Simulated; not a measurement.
How long does r²SCAN take for Ru7Al?

The system is a crystal of composition Ru7Al. A run at the r²SCAN level (8 atoms, 12×12×2 k mesh) needed 68 s, on 1 thread of an Arm Neoverse V1. Every run below took under five minutes.

Cell: 8 atoms, space group P-6m2, edges of 2.742, 2.742 and 16.975 Å, angles of 90°, 90° and 120°, 13.82 Å³ per atom. Single points with forces and stress, computed with an electronic-structure code. Settings: a 12×12×2 k mesh; no spin polarisation. Each run used 1 thread of an Arm Neoverse V1.

Method  Basis        Gap (eV)  Pressure (GPa)  Largest force (eV/Å)  Wall time
PBE     PAW, 420 eV  none      0.1             0.016                 24 s
r²SCAN  PAW, 500 eV  none      −6.0            0.104                 68 s

No cost ratio is given, since the runs differ in settings.

The r²SCAN run was launched with:
    dft run input.yaml --threads 1 --pin off --max-ram 2560MiB --backend cpu --events-out ev --progress --plain --runs-dir out

Each time is the wall time of a single run on a shared host, where other jobs can slow it. The program was a development build of December 2026, and later builds may differ in speed. The results hold for the settings shown, and need not be converged.
